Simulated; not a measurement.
# How long does CCSD(T) take for CH5GeS?

CH5GeS (SMILES [CH3][GeH][SH]) has 8 atoms, and is taken here as neutral and with spin multiplicity 4, which need not be its ground state. A run at the CCSD(T)/cc-pVDZ level (84 basis functions) took 99 s, on 1 thread of an Arm Neoverse V1.

Neighbour distances include: Ge–S 2.23 Å, Ge–C 1.97 Å, Ge–H 1.55 Å, S–H 1.34 Å. Single points, computed with an electronic-structure code. Settings: cc-pVDZ (84 functions); unrestricted. Each run used 1 thread of an Arm Neoverse V1.

| Method | Energy (hartree) | Correlation energy (hartree) | Wall time | Notes |
| --- | --- | --- | --- | --- |
| PBE | −2515.49869 | – | 25 s |  |
| SVWN5 | −2511.12171 | – | 13 s |  |
| r²SCAN | −2515.98463 | – | 83 s |  |
| HF | −2513.43636 | – | 22 s |  |
| B3LYP | −2516.10998 | – | 55 s |  |
| PBE0 | −2515.59601 | – | 56 s |  |
| ωB97M-V | −2515.86143 | – | 4.3 min |  |
| B2PLYP | −2515.43330 | – | 38 s | 15 frozen orbitals |
| MP2 | −2513.79647 | −0.36011 | 17 s | 15 frozen orbitals |
| CCSD(T) | −2513.86026 | −0.42390 | 99 s | 15 frozen orbitals |

No ratio to PBE is drawn for the higher levels, because of different settings or searches for a lower state. MP2 gives 85 % of the correlation energy of CCSD(T). The T1 diagnostic reaches 0.060, so coupled cluster is less dependable here than usual.

The CCSD(T) run was launched with `dft run in.yaml --threads 1 --pin off --max-ram 2610MiB --events-out events.jsonl --progress --plain --runs-dir runs`.

Times are wall-clock times, each measured once on a host shared with other jobs, which makes it rough. The times of the program are those of a development build of December 2026. Unless noted, its times include a search for a lower state from other starts. The results hold for the settings shown, and need not be converged.
